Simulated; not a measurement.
The cost of calculations on BGeSiH2F

BGeSiH2F has 6 atoms, and is taken here as neutral and with spin multiplicity 1. A run at the r²SCAN-D4/def2-SVP level (88 basis functions) needed 1.1 s, on 2 threads of an Intel Xeon Platinum 8488C (Sapphire Rapids). Every run below took under ten seconds.

Neighbour distances: Ge–Si 2.29 Å, B–Ge 2.33 Å, B–Si 1.83 Å, B–F 1.33 Å. No bond of normal length joins BGeSiF, H and H, which come within 0.80 Å. Single points, computed with an electronic-structure code. Each run used 2 threads of an Intel Xeon Platinum 8488C (Sapphire Rapids).

Method     Basis                    Energy (hartree)  Wall time  Notes
r²SCAN-D4  def2-SVP (88 functions)  −2491.79181       1.1 s      no search from other starts
HF         STO-3G (39 functions)    −2460.75437       0.24 s

No ratio is drawn from the two times, since the runs differ in settings.

The r²SCAN-D4/def2-SVP run was launched with:
    dft run input.yaml --threads 2 --pin off --max-ram 4350MiB --events-out events.jsonl --progress --plain --runs-dir runs

Each time is the wall time of a single run on a host shared with other jobs, which makes it rough. The program was a development build of December 2026, and later builds may differ in speed. Unless noted, its times include a search for a lower state from other starts. The results hold for the settings shown, and need not be converged.
